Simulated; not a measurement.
# The cost of calculations on ZrSn31Te32

The system is a supercell of composition ZrSn31Te32 with a charge of +2 per cell. A run at the HSE06 level (64 atoms, 1×1×1 shifted k mesh) finished in 60 s, on one NVIDIA GB200 GPU and 8 threads of an Arm Neoverse V2. Every run below took under five minutes.

Cell: 64 atoms, edges of 12.569 Å, angles of 90°, 31.03 Å³ per atom. Single points with forces, populations and analysis of states, run with an electronic-structure code. Settings: a 1×1×1 shifted k mesh; no spin polarisation; symmetry off. Each run used one NVIDIA GB200 GPU and 8 threads of an Arm Neoverse V2.
- r²SCAN (plane waves to 500 eV with PAW): 6.5 s; gap 0.88 eV, largest force 0.130 eV/Å
- HSE06 (plane waves to 420 eV with PAW): 60 s; largest force 0.046 eV/Å

No ratio is drawn from the two times, since the runs differ in settings. At one k point in this cell, the results of HSE06 may be off.

The HSE06 run was launched with `dft run in.yaml --threads 8 --pin off --max-ram 118750MiB --runs-dir r --events-out ev --progress --plain --backend cuda --devices 0, --max-vram 170GiB`.

Times are wall-clock times, each measured once on a host shared with other jobs, which makes it rough. Other jobs may have used the GPU too. The times of the program are those of a development build of December 2026. Gaps lie between the cell's highest filled and lowest empty level on the k mesh. The results hold for the settings shown, and need not be converged.
